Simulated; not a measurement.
BeZnSnH2S: results and run times by method

BeZnSnH2S has 6 atoms, and is taken here as neutral and with spin multiplicity 1. A run at the r²SCAN-D4/def2-SVP level (94 basis functions) took 6.0 s, on 1 thread of an Intel Xeon at 2.5 GHz (Skylake/Cascade Lake).

Neighbour distances: Zn–Sn 2.44 Å, Be–Sn 2.20 Å, Be–Zn 2.30 Å, S–H 1.32 Å. No bond of normal length joins BeZnSn and H2S, which come within 3.11 Å. Single points, computed with an electronic-structure code. Each one ran with 1 thread of an Intel Xeon at 2.5 GHz (Skylake/Cascade Lake).

Method     Basis                    Energy (hartree)  Wall time  Notes
r²SCAN-D4  def2-SVP (94 functions)  −2407.38659       6.0 s      no search from other starts; core potential
HF         STO-3G (61 functions)    −8129.25723       27 s

No cost ratio is given, since the runs differ in settings.

The r²SCAN-D4/def2-SVP run was launched with:
    dft run input.yaml --threads 1 --pin off --max-ram 2610MiB --events-out events.jsonl --progress --plain --runs-dir runs

Times are wall-clock times, each measured once on a host shared with other jobs, which makes it rough. The program was a development build of December 2026, and later builds may differ in speed. Unless noted, its times include a search for a lower state from other starts. Results belong to these settings; their convergence is not shown here.
